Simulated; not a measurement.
# The cost of calculations on C5H8F3GaN2

C5H8F3GaN2 has 19 atoms, and is taken here as neutral and with spin multiplicity 3, which need not be its ground state. A run at the PBE0-D4/def2-TZVP level (406 basis functions) needed 23 s, on 4 threads of an AMD EPYC 9R45 (Zen 5). Every run below took under a minute.

Neighbour distances include: Ga–F 1.78 to 1.80 Å, Ga–C 2.04 Å, C–N 1.36 to 1.46 Å, C–C 1.37 Å. Single points, computed with an electronic-structure code. Settings: def2-TZVP (406 functions); unrestricted; no search from other starts. Each run used 4 threads of an AMD EPYC 9R45 (Zen 5).

| Method | Energy (hartree) | Wall time | Notes |
| --- | --- | --- | --- |
| PBE-D4 | −2528.52931 | 13 s | started from an earlier run |
| r²SCAN-D4 | −2529.17527 | 43 s | started from an earlier run |
| PBE0-D4 | −2528.58627 | 23 s |  |

No ratio to PBE-D4 is drawn for r²SCAN-D4 or PBE0-D4, because of different settings or a start from an earlier run.

The PBE0-D4 run was launched with `dft run in.yaml --threads 4 --pin off --events-out ev --progress --plain --max-ram 6963MiB`.

Times are wall-clock times, each measured once on a shared host, where other jobs can slow it. The program was a development build of December 2026, and later builds may differ in speed. The results hold for the settings shown, and need not be converged.
